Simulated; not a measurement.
# The cost of calculations on C6H4O2

C6H4O2 (SMILES C#Cc1ccoc1O) has 12 atoms, and is taken here as neutral and with spin multiplicity 3, which need not be its ground state. A run at the PBE0/def2-SVPD level (198 basis functions) needed 37 s, on 2 threads of an Intel Xeon at 2.5 GHz (Skylake/Cascade Lake).

Neighbour distances: C–O 1.33 to 1.38 Å, C–C 1.21 to 1.45 Å, O–H 0.97 Å, C–H 1.07 to 1.09 Å. Single point, run with an electronic-structure code. Settings: def2-SVPD (198 functions); unrestricted. PBE0 took 37 s on 2 threads of an Intel Xeon at 2.5 GHz (Skylake/Cascade Lake). Result: energy −380.57024 hartree.

Another geometry was used too. Neighbour distances: C–O 1.34 to 1.36 Å, C–C 1.20 to 1.43 Å, O–H 0.97 Å, C–H 1.05 to 1.07 Å. Single point, run with an electronic-structure code. Settings: def2-SVP (132 functions); unrestricted; no search from other starts. r²SCAN-D4 took 12 s on 2 threads of an Intel Xeon at 2.5 GHz (Skylake/Cascade Lake). Result: energy −380.77017 hartree.

The PBE0/def2-SVPD run was launched with `dft run input.yaml --threads 2 --pin off --max-ram 5220MiB --events-out events.jsonl --progress --plain --runs-dir runs`.

Each time is the wall time of a single run on a host shared with other jobs, which makes it rough. The times of the program are those of a development build of December 2026. Unless noted, its times include a search for a lower state from other starts. Results belong to these settings; their convergence is not shown here.
